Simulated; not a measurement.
# Timings for C2H3O: HF and r²SCAN

C2H3O (SMILES [CH]=CO) has 6 atoms, and is taken here as neutral and with spin multiplicity 2. A run at the r²SCAN-D4/def2-SVP level (57 basis functions) finished in 2.0 s, on 1 thread of an Intel Xeon Platinum 8175M (Skylake). Every run below took under ten seconds.

Neighbour distances: C–O 1.36 Å, C–C 1.30 Å, O–H 0.97 Å, C–H 1.06 to 1.10 Å. Single points, run with an electronic-structure code. Settings: unrestricted. Hardware for each run: 1 thread of an Intel Xeon Platinum 8175M (Skylake).

| Method | Basis | Energy (hartree) | Wall time | Notes |
| --- | --- | --- | --- | --- |
| r²SCAN-D4 | def2-SVP (57 functions) | −152.92285 | 2.0 s | no search from other starts |
| HF | STO-3G (18 functions) | −150.26545 | 0.16 s |  |

No ratio is drawn from the two times, since the runs differ in settings. ⟨S²⟩ of the unrestricted determinant reaches 1.07, against 0.75 for a pure spin state.

The r²SCAN-D4/def2-SVP run was launched with `dft run input.yaml --threads 1 --pin off --max-ram 2610MiB --events-out events.jsonl --progress --plain --runs-dir runs`.

Each time is the wall time of a single run on a host shared with other jobs, which makes it rough. The times of the program are those of a development build of December 2026. Unless noted, its times include a search for a lower state from other starts. Results belong to these settings; their convergence is not shown here.
